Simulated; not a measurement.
# The cost of calculations on Li6

Li6 has 6 atoms, and is taken here as neutral and with spin multiplicity 1. A run at the PBE0/def2-TZVPD level (102 basis functions) finished in 2.7 s, on 4 threads of an Arm Neoverse V2. Every run below took under ten seconds.

Neighbour distances: Li–Li 2.91 to 3.18 Å. Single points, computed with an electronic-structure code. Settings: def2-TZVPD (102 functions). Each one ran with 4 threads of an Arm Neoverse V2.

| Method | Energy (hartree) | HOMO–LUMO gap (eV) | Wall time | Notes |
| --- | --- | --- | --- | --- |
| PBE | −44.92625 | – | 1.6 s | no search from other starts; started from an earlier run |
| r²SCAN | −45.02109 | – | 2.8 s | no search from other starts; started from an earlier run |
| PBE0 | −44.94775 | 0.74 | 2.7 s |  |

No ratio to PBE is drawn for r²SCAN or PBE0, because of different settings or a start from an earlier run.

The PBE0 run was launched with `dft run in.yaml --threads 4 --pin off --events-out ev --progress --plain --max-ram 3916MiB`.

Each time is the wall time of a single run on a shared host, where other jobs can slow it. The times of the program are those of a development build of December 2026. Unless noted, its times include a search for a lower state from other starts. Results belong to these settings; their convergence is not shown here.
